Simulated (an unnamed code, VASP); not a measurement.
# The cost of calculations on Ba8BeHf7O24

The system is a supercell of composition Ba8BeHf7O24 with a charge of −1 per cell. A run at the HSE06 level (40 atoms, 1×1×1 shifted k mesh) finished in 24 s in the unnamed code, on one NVIDIA GB200 GPU and 8 threads of an Arm Neoverse V2.

Cell: 40 atoms, edges of 8.315 Å, angles of 90°, 14.37 Å³ per atom. Single point with forces, populations and analysis of states, computed with the unnamed code. Settings: plane waves to 420 eV with PAW; a 1×1×1 shifted k mesh; spin-polarised; symmetry off. HSE06 took 24 s on one NVIDIA GB200 GPU and 8 threads of an Arm Neoverse V2. Result: gap 0.64 eV, largest force 0.930 eV/Å, net moment 1.00 μB.

At one k point in this cell, the results of HSE06 may be off. The forces show that the atoms are well away from equilibrium.

The cell is the same as above. Single point with forces, stress and populations, run with VASP 6.6.1. Settings: plane waves to 520 eV with PAW (Ba_sv, Be, Hf_pv, O); a 1×1×1 shifted k mesh; spin-polarised; symmetry off; PBEsol. Result: largest force 0.264 eV/Å, net moment 0.79 μB.

The HSE06 run was launched with `dft run in.yaml --threads 8 --pin off --max-ram 118750MiB --runs-dir r --events-out ev --progress --plain --backend cuda --devices 0, --max-vram 170GiB`.

Each time is the wall time of a single run on a shared host, where other jobs can slow it. Other jobs may have used the GPU too. The unnamed code was a development build of December 2026, and later builds may differ in speed. With spin, its times can include a search for a lower state. Gaps lie between the cell's highest filled and lowest empty level on the k mesh. The 1×1×1 mesh is coarse, and a denser one would cost more. Results belong to these settings; their convergence is not shown here.
